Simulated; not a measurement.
# CH4S2Se at 2 levels of theory: results, times and hardware

CH4S2Se (SMILES C[Se][SH]=S) has 8 atoms, and is taken here as neutral and with spin multiplicity 1. A run at the r²SCAN-D4/def2-SVP level (102 basis functions) finished in 1.5 s, on 2 threads of an Intel Xeon at 2.7 GHz. Every run below took under ten seconds.

Neighbour distances include: Se–S 2.43 Å, C–Se 1.94 Å, S–S 1.94 Å, S–H 1.38 Å. Single points, run with an electronic-structure code. Hardware for each run: 2 threads of an Intel Xeon at 2.7 GHz.
- r²SCAN-D4 (def2-SVP, 102 functions; no search from other starts): 1.5 s; energy −3237.76627 hartree
- HF (STO-3G, 45 functions): 0.33 s; energy −3199.54353 hartree

No ratio is drawn from the two times, since the runs differ in settings.

The r²SCAN-D4/def2-SVP run was launched with `dft run input.yaml --threads 2 --pin off --max-ram 4350MiB --events-out events.jsonl --progress --plain --runs-dir runs`.

Times are wall-clock times, each measured once on a host shared with other jobs, which makes it rough. The times of the program are those of a development build of December 2026. Unless noted, its times include a search for a lower state from other starts. Results belong to these settings; their convergence is not shown here.
